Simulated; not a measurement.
# C3H7NO2: results and run times by method

C3H7NO2 (SMILES COC=C(N)O) has 13 atoms, and is taken here as neutral and with spin multiplicity 3, which need not be its ground state. A run at the B2PLYP/def2-mTZVP level (145 basis functions) took 12 s, on 4 threads of an AMD EPYC 7B13 (Zen 3). Every run below took under a minute.

Neighbour distances include: C–O 1.35 to 1.41 Å, C–N 1.38 Å, C–C 1.34 Å, O–H 0.97 Å. Single points, run with an electronic-structure code. Settings: unrestricted. Hardware for each run: 4 threads of an AMD EPYC 7B13 (Zen 3).
- LDA (ANO-RCC-VTZP, 278 functions): 17 s; energy −321.26123 hartree
- B2PLYP (def2-mTZVP, 145 functions; 6 frozen orbitals; also forces): 12 s; energy −323.31808 hartree

No ratio is drawn from the two times, since the runs differ in settings.

The B2PLYP/def2-mTZVP run was launched with `dft run in.yaml --threads 4 --pin off --events-out ev --progress --plain --max-ram 10444MiB`.

Each time is the wall time of a single run on a host shared with other jobs, which makes it rough. The times of the program are those of a development build of December 2026. Unless noted, its times include a search for a lower state from other starts. Results belong to these settings; their convergence is not shown here.
